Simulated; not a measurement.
# Timings for C5H7N: PBE, CCSD(T) and more

C5H7N (SMILES C#CC(N)C=C) has 13 atoms, and is taken here as neutral and with spin multiplicity 1. A run at the CCSD(T)/def2-TZVPP level (284 basis functions) took 4.4 min, on 4 threads of an Arm Neoverse V1.

Neighbour distances: C–N 1.46 Å, C–C 1.20 to 1.50 Å, N–H 1.01 Å, C–H 1.06 to 1.10 Å. Single points, computed with an electronic-structure code. Hardware for each run: 4 threads of an Arm Neoverse V1.

| Method | Basis | Energy (hartree) | Correlation energy (hartree) | HOMO–LUMO gap (eV) | Dipole (D) | Wall time | Notes |
| --- | --- | --- | --- | --- | --- | --- | --- |
| PBE-D4 | def2-TZVPP (284 functions) | −249.16565 | – | 4.61 | 1.30 | 3.0 s | also forces |
| r²SCAN-D4 | def2-TZVPP (284 functions) | −249.33398 | – | 5.16 | 1.33 | 5.5 s | also forces |
| B3LYP-D4 | def2-TZVPP (284 functions) | −249.51082 | – | 6.65 | 1.33 | 5.5 s | also forces |
| PBE0-D4 | def2-TZVPP (284 functions) | −249.18707 | – | 7.12 | – | 3.1 s |  |
| ωB97X-V | def2-TZVPP (284 functions) | −249.40994 | – | 11.84 | – | 8.5 s |  |
| B2PLYP | def2-TZVPP (284 functions) | −249.26879 | – | – | – | 7.0 s | 6 frozen orbitals |
| MP2 | def2-QZVPP (552 functions) | −248.94197 | −1.06913 | – | – | 31 s | 6 frozen orbitals |
| CCSD(T) | def2-TZVPP (284 functions) | −248.95150 | −1.08970 | – | – | 4.4 min | 6 frozen orbitals |

With matching settings and hardware, r²SCAN-D4/def2-TZVPP took about 1.9 times as long as PBE-D4/def2-TZVPP, and B3LYP-D4/def2-TZVPP about 1.9 times. No ratio to PBE-D4/def2-TZVPP is drawn for the other higher levels, since the runs differ in settings.

The CCSD(T)/def2-TZVPP run was launched with `dft run in.yaml --threads 4 --pin off --events-out ev --progress --plain --max-ram 10444MiB`.

Each time is the wall time of a single run on a shared host, where other jobs can slow it. The program was a development build of December 2026, and later builds may differ in speed. Unless noted, its times include a search for a lower state from other starts. Results belong to these settings; their convergence is not shown here.
